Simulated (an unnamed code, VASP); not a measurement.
# Sr2Ti2Ge6O6 at 2 levels of theory: results, times and hardware

The system is an interface cell of composition Sr2Ti2Ge6O6. A relaxation of the atoms and part of the cell at the r²SCAN level (16 atoms, 9×9×2 k mesh) needed 6.9 min in the unnamed code, on 8 threads of an Intel Xeon Platinum 8488C (Sapphire Rapids).

Starting cell: 16 atoms, edges of 4.013, 4.013 and 18.265 Å, angles of 90°. Relaxation of the atoms and part of the cell, run with the unnamed code. Further output: populations and fields on a grid. Settings: plane waves to 500 eV with PAW; a 9×9×2 k mesh; no spin polarisation. r²SCAN took 6.9 min on 8 threads of an Intel Xeon Platinum 8488C (Sapphire Rapids). Result: no gap.

Another structure of this composition: 16 atoms, edges of 3.975, 3.975 and 18.040 Å, angles of 90°. Single point with forces and stress, computed with VASP 6.6.1. Settings: plane waves to 520 eV with PAW (Ge_d, O, Sr_sv, Ti_sv); a 9×9×2 k mesh; no spin polarisation; LDA with 1 MPI rank on an AMD EPYC (Zen 5). Result: no gap, largest force 0.200 eV/Å.

The r²SCAN run was launched with `dft run input.yaml --threads 8 --pin off --max-ram 20480MiB --backend cpu --events-out ev --progress --plain --runs-dir out`.

Times are wall-clock times, each measured once on a shared host, where other jobs can slow it. The times of the unnamed code are those of a development build of December 2026. The results hold for the settings shown, and need not be converged.
